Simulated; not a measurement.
# The cost of calculations on CH5FSSn

CH5FSSn (SMILES FC[S][SnH3]) has 9 atoms, and is taken here as neutral and with spin multiplicity 1. A run at the CCSD(T)/def2-TZVPP level (224 basis functions) needed 2.3 min, on 4 threads of an Arm Neoverse V1. Every run below took under five minutes.

Neighbour distances include: Sn–S 2.40 Å, C–S 1.82 Å, C–F 1.37 Å, Sn–H 1.70 to 1.71 Å. Single points, computed with an electronic-structure code. Settings: core potential. Each run used 4 threads of an Arm Neoverse V1.

| Method | Basis | Energy (hartree) | Correlation energy (hartree) | HOMO–LUMO gap (eV) | Dipole (D) | Wall time | Notes |
| --- | --- | --- | --- | --- | --- | --- | --- |
| PBE-D4 | def2-TZVPP (224 functions) | −753.18455 | – | 4.30 | 2.63 | 2.2 s | also forces |
| r²SCAN-D4 | def2-TZVPP (224 functions) | −753.49468 | – | 4.85 | 2.79 | 4.5 s | also forces |
| B3LYP-D4 | def2-TZVPP (224 functions) | −753.61345 | – | 5.87 | 2.81 | 4.1 s | also forces |
| PBE0-D4 | def2-TZVPP (224 functions) | −753.23385 | – | 6.35 | – | 2.7 s |  |
| ωB97X-V | def2-TZVPP (224 functions) | −753.38435 | – | 10.59 | – | 7.0 s |  |
| B2PLYP | def2-TZVPP (224 functions) | −753.07431 | – | – | – | 4.6 s | 11 frozen orbitals |
| MP2 | def2-QZVPP (416 functions) | −752.37068 | −1.19447 | – | – | 16 s | 11 frozen orbitals |
| CCSD(T) | def2-TZVPP (224 functions) | −752.15360 | −0.99696 | – | – | 2.3 min | 11 frozen orbitals |

With matching settings and hardware, r²SCAN-D4/def2-TZVPP took about 2.1 times as long as PBE-D4/def2-TZVPP, and B3LYP-D4/def2-TZVPP about 1.9 times. No ratio to PBE-D4/def2-TZVPP is drawn for the other higher levels, since the runs differ in settings.

Neighbour distances at the start include: Sn–S 2.41 Å, C–S 1.81 Å, C–F 1.36 Å, Sn–H 1.66 to 1.68 Å. Geometry optimisation, run with an electronic-structure code. Settings: def2-TZVP (179 functions); core potential. PBE0-D4 took 15 s on one NVIDIA H100 GPU and 2 threads of an AMD EPYC 7R13 (Zen 3). Result: energy −753.23799 hartree, dipole 1.49 D.

The CCSD(T)/def2-TZVPP run was launched with `dft run in.yaml --threads 4 --pin off --events-out ev --progress --plain --max-ram 10444MiB`.

Times are wall-clock times, each measured once on a shared host, where other jobs can slow it. Other jobs may have used the GPU too. The times of the program are those of a development build of December 2026. Unless noted, its times include a search for a lower state from other starts. The results hold for the settings shown, and need not be converged.
